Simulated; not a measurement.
# What PBE and r²SCAN cost for CmSi

The system is a crystal of composition CmSi. A run at the r²SCAN level (8 atoms, 4×8×6 k mesh) finished in 91 s, on 4 threads of an Arm Neoverse V2.

Cell: 8 atoms, space group Pnma, edges of 8.028, 3.922 and 5.784 Å, angles of 90°, 22.77 Å³ per atom. Single points with forces and stress, run with an electronic-structure code. Settings: a 4×8×6 k mesh. Each one ran with 4 threads of an Arm Neoverse V2.

| Method | Basis | Gap (eV) | Pressure (GPa) | Largest force (eV/Å) | Net moment (μB) | Wall time | Notes |
| --- | --- | --- | --- | --- | --- | --- | --- |
| PBE | PAW, 420 eV | none | −10.2 | 0.179 | – | 17 s | no spin polarisation |
| r²SCAN | PAW, 500 eV | none | −0.7 | 0.246 | 30.34 | 91 s | spin-polarised; also populations and fields on a grid |

No ratio is drawn from the two times, since the runs differ in settings.

Starting cell: 8 atoms, space group Pnma, edges of 8.227, 3.962 and 5.913 Å, angles of 90°, 24.09 Å³ per atom. Relaxation at fixed volume, computed with an electronic-structure code. Further output: populations. Settings: plane waves to 500 eV with PAW; a 4×6×4 k mesh; spin-polarised; started from an earlier run. r²SCAN-D4+U (U = 2 eV on Cm) took 2.0 min on 8 threads of an Arm Neoverse V1. Result: no gap.

The r²SCAN run was launched with `dft run input.yaml --threads 4 --pin off --max-ram 8192MiB --backend cpu --events-out ev --progress --plain --runs-dir out`.

Times are wall-clock times, each measured once on a host shared with other jobs, which makes it rough. The times of the program are those of a development build of December 2026. With spin, its times can include a search for a lower state. Some runs may not have reached the lowest state. Results belong to these settings; their convergence is not shown here.
